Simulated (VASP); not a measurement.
# The cost of calculations on EuSi

The system is a crystal of composition EuSi. A run at the r²SCAN level (4 atoms, 10×10×5 k mesh) needed 52 min in VASP, with 1 MPI rank on an AMD EPYC (Zen 5).

Cell: 4 atoms, space group P4/mmm, edges of 3.372, 3.372 and 8.271 Å, angles of 90°, 23.51 Å³ per atom. Single points with forces, stress and populations, run with VASP 6.6.1. Settings: a 10×10×5 k mesh; spin-polarised. Hardware for each run: 1 MPI rank on an AMD EPYC (Zen 5).
- PBE (plane waves to 600 eV with PAW (Eu, Si); also fields on a grid): 11 min; no gap, pressure −0.2 GPa
- PBEsol (plane waves to 600 eV with PAW (Eu, Si); also fields on a grid): 11 min; no gap, pressure −3.5 GPa
- r²SCAN (plane waves to 800 eV with PAW (Eu, Si)): 52 min; no gap, pressure 0.6 GPa

No ratio to PBE is drawn for r²SCAN, since the runs differ in settings. The time of r²SCAN includes a first step with PBE, which took 15 min.

Each step of the r²SCAN run was launched with `mpirun -np 1 vasp_std > vasp.out`.

Each time is the wall time of a single run on a host shared with other jobs, which makes it rough. Results belong to these settings; their convergence is not shown here.
